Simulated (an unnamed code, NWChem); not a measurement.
# How long does CCSD(T) take for SiNH3Cl2?

SiNH3Cl2 (SMILES N[SiH](Cl)Cl) has 7 atoms, and is taken here as neutral and with spin multiplicity 1. A run at the CCSD(T)/def2-QZVPP level (357 basis functions) needed 15 s in the unnamed code, on one NVIDIA H100 GPU and 2 threads of an AMD EPYC 7R13 (Zen 3).

Neighbour distances: Si–Cl 2.04 to 2.06 Å, Si–N 1.69 Å, Si–H 1.47 Å, N–H 1.01 Å. The geometry need not be a minimum. Single points, run with the unnamed code.

| Method | Basis | Energy (hartree) | Correlation energy (hartree) | HOMO–LUMO gap (eV) | Wall time | Hardware | Notes |
| --- | --- | --- | --- | --- | --- | --- | --- |
| BLYP-D4 | def2-TZVPP (199 functions) | −1266.63642 | – | – | 0.85 s | 8 threads, Arm Neoverse V1 |  |
| PBE-D4 | def2-TZVPP (199 functions) | −1266.06524 | – | – | 0.85 s | 8 threads, Arm Neoverse V1 |  |
| B97M-V | def2-TZVPP (199 functions) | −1266.33469 | – | – | 3.2 s | 8 threads, Arm Neoverse V1 |  |
| r²SCAN-D4 | def2-TZVPP (199 functions) | −1266.54125 | – | – | 1.9 s | 8 threads, Arm Neoverse V1 |  |
| B3LYP-D4 | def2-TZVPP (199 functions) | −1266.71620 | – | – | 1.1 s | 8 threads, Arm Neoverse V1 |  |
| PBE0-D4 | def2-TZVPP (199 functions) | −1266.17291 | – | 8.72 | 1.1 s | 8 threads, Arm Neoverse V1 |  |
| ωB97M-V | def2-TZVPP (199 functions) | −1266.57047 | – | – | 3.2 s | 8 threads, Arm Neoverse V1 |  |
| PBE-QIDH | def2-TZVPP (199 functions) | −1265.91234 | – | – | 1.8 s | 8 threads, Arm Neoverse V1 | 16 frozen orbitals |
| MP2 | def2-QZVPP (357 functions) | −1265.15272 | −0.77592 | – | 5.0 s | 8 threads, Arm Neoverse V1 | 16 frozen orbitals |
| RPA@PBE | def2-TZVPP (199 functions) | −1265.45913 | −1.16898 | – | 1.6 s | 8 threads, Arm Neoverse V1 | 16 frozen orbitals |
| CCSD(T) | def2-TZVPP (199 functions) | −1265.12675 | −0.78765 | – | 20 s | 8 threads, Arm Neoverse V1 | 16 frozen orbitals |
| CCSD(T) | def2-QZVPP (357 functions) | −1265.22933 | −0.85254 | – | 15 s | 1 × NVIDIA H100 + 2 threads, AMD EPYC 7R13 (Zen 3) | 16 frozen orbitals |

With matching settings and hardware, PBE-QIDH/def2-TZVPP took about 0.57 times as long as B97M-V/def2-TZVPP, RPA@PBE/def2-TZVPP about 0.51 times and CCSD(T)/def2-TZVPP about 6.2 times. A ratio under one can come from fewer iterations or a quieter host. No ratio to B97M-V/def2-TZVPP is drawn for MP2/def2-QZVPP or CCSD(T)/def2-QZVPP, since the runs differ in hardware or settings. MP2/def2-QZVPP gives 91 % of the correlation energy of CCSD(T)/def2-QZVPP.

Neighbour distances: Si–Cl 2.04 to 2.06 Å, Si–N 1.69 Å, Si–H 1.47 Å, N–H 1.01 Å. Single points, computed with NWChem 7.3.0. Each run used 1 thread of an Intel Xeon Platinum 8581C (Emerald Rapids).

| Method | Basis | Energy (hartree) | HOMO–LUMO gap (eV) | Dipole (D) | Notes |
| --- | --- | --- | --- | --- | --- |
| Slater | DGauss-TZVP | −1257.64408 | – | – | density fitting with weigend coulomb fitting |
| M11-L | MINI (35 functions) | −1259.48834 | 6.62 | 3.39 |  |

The CCSD(T)/def2-QZVPP run was launched with `dft run in.yaml --threads 2 --pin off --events-out ev --progress --plain --max-ram 22528MiB --backend cuda --devices 0, --max-vram 18GiB`.

Each time is the wall time of a single run on a host shared with other jobs, which makes it rough. Other jobs may have used the GPU too. The unnamed code was a development build of December 2026, and later builds may differ in speed. Unless noted, its times include a search for a lower state from other starts. The results hold for the settings shown, and need not be converged.
